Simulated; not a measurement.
# What PBE and PBE0 cost for GeSe2

GeSe2 has 3 atoms, and is taken here as neutral and with spin multiplicity 1. A run at the PBE0-D4/def2-TZVPD level (168 basis functions) finished in 3.3 s, on 4 threads of an Arm Neoverse V1, building on an earlier run. Every run below took under ten seconds.

Neighbour distances: Ge–Se 2.25 Å. Single points, computed with an electronic-structure code. Settings: def2-TZVPD (168 functions); no search from other starts; started from an earlier run. Hardware for each run: 4 threads of an Arm Neoverse V1.

| Method | Energy (hartree) | HOMO–LUMO gap (eV) | Wall time |
| --- | --- | --- | --- |
| PBE-D4 | −6879.13132 | 0.83 | 1.8 s |
| r²SCAN-D4 | −6880.11909 | 1.00 | 3.8 s |
| PBE0-D4 | −6879.31999 | 2.38 | 3.3 s |

No ratio to PBE-D4 is drawn for r²SCAN-D4 or PBE0-D4, because of a start from an earlier run.

The PBE0-D4 run was launched with `dft run in.yaml --threads 4 --pin off --events-out ev --progress --plain --max-ram 3916MiB`.

Times are wall-clock times, each measured once on a shared host, where other jobs can slow it. The program was a development build of December 2026, and later builds may differ in speed. The results hold for the settings shown, and need not be converged.
